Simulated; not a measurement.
Ti14P at 3 levels of theory: results, times and hardware

The system is a supercell of composition Ti14P. A run at the r²SCAN level (15 atoms, 4×4×2 k mesh) finished in 38 s, on 8 threads of an Arm Neoverse V1.

Cell: 15 atoms, edges of 5.879, 5.879 and 9.297 Å, angles of 90°, 90° and 120°, 18.55 Å³ per atom. Single points with forces, run with an electronic-structure code. Settings: a 4×4×2 k mesh; no spin polarisation. Each run used 8 threads of an Arm Neoverse V1.

Method  Basis                         Gap (eV)  Largest force (eV/Å)  Wall time
LDA     PAW (an earlier set), 420 eV  none      0.137                 13 s
PBEsol  PAW (an earlier set), 420 eV  none      0.069                 14 s
r²SCAN  PAW (an earlier set), 500 eV  none      0.078                 38 s

No ratio to LDA is drawn for r²SCAN, since the runs differ in settings.

The r²SCAN run was launched with:
    dft run input.yaml --threads 8 --pin off --max-ram 19783MiB --backend cpu --events-out ev --progress --plain --runs-dir out

Each time is the wall time of a single run on a host shared with other jobs, which makes it rough. The program was a development build of December 2026, and later builds may differ in speed. The results hold for the settings shown, and need not be converged.
